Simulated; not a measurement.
# How long does PBE0 take for Hg3O3?

Hg3O3 has 6 atoms, and is taken here with a charge of +1 and with spin multiplicity 2. A run at the PBE0-D4/def2-TZVP level (222 basis functions) took 11 s, on 4 threads of an Intel Xeon Platinum 8581C (Emerald Rapids).

Neighbour distances: Hg–Hg 2.97 to 3.13 Å, Hg–O 2.11 to 2.18 Å, O–O 1.27 Å. No bond of normal length joins Hg3O and O2, which come within 2.50 Å. Single points, computed with an electronic-structure code. Settings: def2-TZVP (222 functions); unrestricted; no search from other starts; core potential. Hardware for each run: 4 threads of an Intel Xeon Platinum 8581C (Emerald Rapids).

| Method | Energy (hartree) | Wall time | Notes |
| --- | --- | --- | --- |
| PBE-D4 | −685.70585 | 4.0 s | started from an earlier run |
| PBE0-D4 | −685.53824 | 11 s |  |
| r²SCANh-D4 | −685.79813 | 14 s | started from an earlier run |

No ratio to PBE-D4 is drawn for PBE0-D4 or r²SCANh-D4, because of different settings or a start from an earlier run. ⟨S²⟩ of the unrestricted determinant reaches 1.54, against 0.75 for a pure spin state.

The PBE0-D4 run was launched with `dft run in.yaml --threads 4 --pin off --events-out ev --progress --plain --max-ram 4787MiB`.

Times are wall-clock times, each measured once on a host shared with other jobs, which makes it rough. The program was a development build of December 2026, and later builds may differ in speed. Results belong to these settings; their convergence is not shown here.
